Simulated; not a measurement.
# How long does CCSD(T) take for C2O?

C2O (SMILES C1#CO1) has 3 atoms, and is taken here as neutral and with spin multiplicity 1. A run at the CCSD(T)/def2-TZVPP level (93 basis functions) finished in 20 s, on 2 threads of an Intel Xeon at 2.5 GHz. Every run below took under a minute.

Neighbour distances: C–O 1.36 to 1.37 Å, C–C 1.53 Å. The geometry need not be a minimum. Single points with forces, run with an electronic-structure code. Settings: def2-TZVPP (93 functions). Each one ran with 2 threads of an Intel Xeon at 2.5 GHz.

| Method | Energy (hartree) | Correlation energy (hartree) | HOMO–LUMO gap (eV) | Dipole (D) | Wall time | Notes |
| --- | --- | --- | --- | --- | --- | --- |
| PBE-D4 | −151.08459 | – | – | 0.70 | 1.2 s |  |
| r²SCAN-D4 | −151.16800 | – | – | 0.65 | 2.0 s |  |
| PBE0-D4 | −151.07776 | – | 4.55 | 0.59 | 1.6 s |  |
| ωB97M-V | −151.22179 | – | – | 0.53 | 3.8 s |  |
| CCSD(T) | −150.96641 | −0.53120 | – | – | 20 s | 3 frozen orbitals |

At the same numerical settings on the same kind of machine, r²SCAN-D4 took about 1.7 times as long as PBE-D4, ωB97M-V about 3.1 times and CCSD(T) about 16 times.

The CCSD(T) run was launched with `dft run in.yaml --threads 2 --pin off --events-out ev --progress --plain --max-ram 3481MiB`.

Each time is the wall time of a single run on a shared host, where other jobs can slow it. The times of the program are those of a development build of December 2026. Unless noted, its times include a search for a lower state from other starts. The results hold for the settings shown, and need not be converged.
